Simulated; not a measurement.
# The cost of calculations on CH6Al2O

CH6Al2O (SMILES [CH3][Al]([OH])[AlH2]) has 10 atoms, and is taken here as neutral and with spin multiplicity 1. A run at the CCSD(T)/def2-TZVPP level (230 basis functions) finished in 96 s, on 2 threads of an Arm Neoverse V1. Every run below took under five minutes.

Neighbour distances include: Al–Al 2.60 Å, Al–O 1.71 Å, Al–C 1.95 Å, Al–H 1.60 Å. Single points, computed with an electronic-structure code. Each run used 2 threads of an Arm Neoverse V1.

| Method | Basis | Energy (hartree) | Correlation energy (hartree) | HOMO–LUMO gap (eV) | Dipole (D) | Wall time | Notes |
| --- | --- | --- | --- | --- | --- | --- | --- |
| LDA | def2-TZVPP (230 functions) | −598.84583 | – | 2.63 | – | 1.8 s |  |
| BLYP-D4 | def2-TZVPP (230 functions) | −601.88306 | – | 2.78 | – | 2.7 s |  |
| B97M-V | def2-TZVPP (230 functions) | −601.76863 | – | 3.03 | – | 13 s |  |
| r²SCAN-D4 | def2-TZVPP (230 functions) | −601.78430 | – | 3.21 | 0.27 | 6.5 s | also forces |
| BHLYP-D4 | def2-TZVPP (230 functions) | −601.85155 | – | 6.29 | – | 4.1 s |  |
| HSE06-D4 | def2-TZVPP (230 functions) | −601.52562 | – | 3.79 | – | 4.4 s |  |
| PBE0-D4 | def2-TZVPP (230 functions) | −601.54444 | – | 4.54 | – | 3.9 s |  |
| B2PLYP | def2-TZVPP (230 functions) | −601.58020 | – | – | – | 7.0 s | 12 frozen orbitals |
| MP2 | def2-QZVPP (434 functions) | −600.81017 | −0.62051 | – | – | 26 s | 12 frozen orbitals |
| RPA@PBE | def2-TZVPP (230 functions) | −601.12169 | −1.00173 | – | – | 9.0 s | 12 frozen orbitals |
| CCSD(T) | def2-TZVPP (230 functions) | −600.81127 | −0.64164 | – | – | 96 s | 12 frozen orbitals |

At the same numerical settings on the same kind of machine, B2PLYP/def2-TZVPP took about 4.0 times as long as LDA/def2-TZVPP, RPA@PBE/def2-TZVPP about 5.1 times and CCSD(T)/def2-TZVPP about 55 times. No ratio to LDA/def2-TZVPP is drawn for r²SCAN-D4/def2-TZVPP or MP2/def2-QZVPP, since the runs differ in settings.

The CCSD(T)/def2-TZVPP run was launched with `dft run in.yaml --threads 2 --pin off --events-out ev --progress --plain --max-ram 4352MiB`.

Times are wall-clock times, each measured once on a shared host, where other jobs can slow it. The program was a development build of December 2026, and later builds may differ in speed. Unless noted, its times include a search for a lower state from other starts. Results belong to these settings; their convergence is not shown here.
